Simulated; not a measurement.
# How long does CCSD(T) take for CH3FN2Si?

CH3FN2Si (SMILES N[Si]1(F)C=N1) has 8 atoms, and is taken here as neutral and with spin multiplicity 1. A run at the CCSD(T)/def2-TZVPP level (208 basis functions) needed 89 s, on 2 threads of an Arm Neoverse V2. Every run below took under five minutes.

Neighbour distances include: Si–F 1.58 Å, Si–N 1.68 to 1.74 Å, Si–C 1.75 Å, C–N 1.31 Å. Single points, run with an electronic-structure code. Each run used 2 threads of an Arm Neoverse V2.

| Method | Basis | Energy (hartree) | Correlation energy (hartree) | HOMO–LUMO gap (eV) | Dipole (D) | Wall time | Notes |
| --- | --- | --- | --- | --- | --- | --- | --- |
| BLYP-D4 | def2-TZVPP (208 functions) | −538.87499 | – | 3.12 | – | 2.3 s |  |
| revPBE-D4 | def2-TZVPP (208 functions) | −538.79077 | – | 3.11 | – | 1.9 s |  |
| B97M-V | def2-TZVPP (208 functions) | −538.78991 | – | 3.75 | – | 9.5 s |  |
| r²SCAN-D4 | def2-TZVPP (208 functions) | −538.76762 | – | 3.52 | 3.02 | 4.8 s | also forces |
| HSE06-D4 | def2-TZVPP (208 functions) | −538.51006 | – | 4.79 | – | 3.0 s |  |
| PBE0-D4 | def2-TZVPP (208 functions) | −538.52832 | – | 5.58 | – | 2.8 s |  |
| ωB97X-V | def2-TZVPP (208 functions) | −538.78748 | – | 10.38 | – | 8.0 s |  |
| B2PLYP | def2-TZVPP (208 functions) | −538.62905 | – | – | – | 5.5 s | 9 frozen orbitals |
| MP2 | def2-QZVPP (388 functions) | −538.06454 | −0.98732 | – | – | 17 s | 9 frozen orbitals |
| RPA@PBE | def2-TZVPP (208 functions) | −538.42231 | −1.42394 | – | – | 5.5 s | 9 frozen orbitals |
| CCSD(T) | def2-TZVPP (208 functions) | −538.02664 | −0.97081 | – | – | 89 s | 9 frozen orbitals |

On like hardware and at like settings, B2PLYP/def2-TZVPP took about 2.4 times as long as BLYP-D4/def2-TZVPP, RPA@PBE/def2-TZVPP about 2.4 times and CCSD(T)/def2-TZVPP about 39 times. No ratio to BLYP-D4/def2-TZVPP is drawn for r²SCAN-D4/def2-TZVPP or MP2/def2-QZVPP, since the runs differ in settings.

Neighbour distances at the start include: Si–F 1.63 Å, Si–N 1.71 to 1.79 Å, Si–C 1.77 Å, C–N 1.32 Å. Geometry optimisations, computed with an electronic-structure code.

| Method | Basis | Energy (hartree) | Dipole (D) | Wall time | Hardware |
| --- | --- | --- | --- | --- | --- |
| PBE-D4 | def2-SVP (89 functions) | −538.08077 | 2.89 | 28 s | 1 thread, Arm Neoverse V2 |
| r²SCAN-D4 | def2-SVP (89 functions) | −538.34536 | 3.18 | 67 s | 1 thread, Arm Neoverse V2 |
| PBE0-D4 | def2-TZVP (179 functions) | −538.52611 | 3.04 | 36 s | 2 threads, Arm Neoverse V2 |

No ratio to PBE-D4/def2-SVP is drawn for r²SCAN-D4/def2-SVP or PBE0-D4/def2-TZVP, because of different hardware or settings or possibly different numbers of steps.

The CCSD(T)/def2-TZVPP run was launched with `dft run in.yaml --threads 2 --pin off --events-out ev --progress --plain --max-ram 4352MiB`.

Times are wall-clock times, each measured once on a host shared with other jobs, which makes it rough. The times of the program are those of a development build of December 2026. Unless noted, its times include a search for a lower state from other starts. The results hold for the settings shown, and need not be converged.
